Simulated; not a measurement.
# CH5InSi2: results and run times by method

CH5InSi2 has 9 atoms, and is taken here as neutral and with spin multiplicity 1. A run at the CCSD(T)/def2-SVP level (101 basis functions) finished in 7.2 s, on 2 threads of an Intel Xeon Platinum 8375C (Ice Lake). Every run below took under ten seconds.

Neighbour distances include: In–C 2.25 Å, Si–Si 2.34 Å, Si–C 1.72 Å, Si–H 1.49 to 1.50 Å. Single points, computed with an electronic-structure code. Settings: core potential. Each run used 2 threads of an Intel Xeon Platinum 8375C (Ice Lake).
- MP2 (def2-TZVPP, 235 functions; 15 frozen orbitals): 7.2 s; energy −808.51615 hartree, correlation energy −0.68190 hartree
- CCSD(T) (def2-SVP, 101 functions; 15 frozen orbitals): 7.2 s; energy −808.05671 hartree, correlation energy −0.47660 hartree

No cost ratio is given, since the runs differ in settings.

Another geometry was used too. Neighbour distances include: In–C 2.29 Å, Si–Si 2.30 Å, Si–C 1.77 Å, Si–H 1.47 to 1.49 Å. Single point, computed with an electronic-structure code. Settings: def2-SVP (101 functions); no search from other starts; core potential. r²SCAN-D4 took 1.6 s on 2 threads of an Intel Xeon Platinum 8375C (Ice Lake). Result: energy −809.94744 hartree, HOMO–LUMO gap 2.64 eV.

The CCSD(T)/def2-SVP run was launched with `dft run input.yaml --threads 2 --pin off --max-ram 4350MiB --events-out events.jsonl --progress --plain --runs-dir runs`.

Each time is the wall time of a single run on a host shared with other jobs, which makes it rough. The times of the program are those of a development build of December 2026. Unless noted, its times include a search for a lower state from other starts. The results hold for the settings shown, and need not be converged.
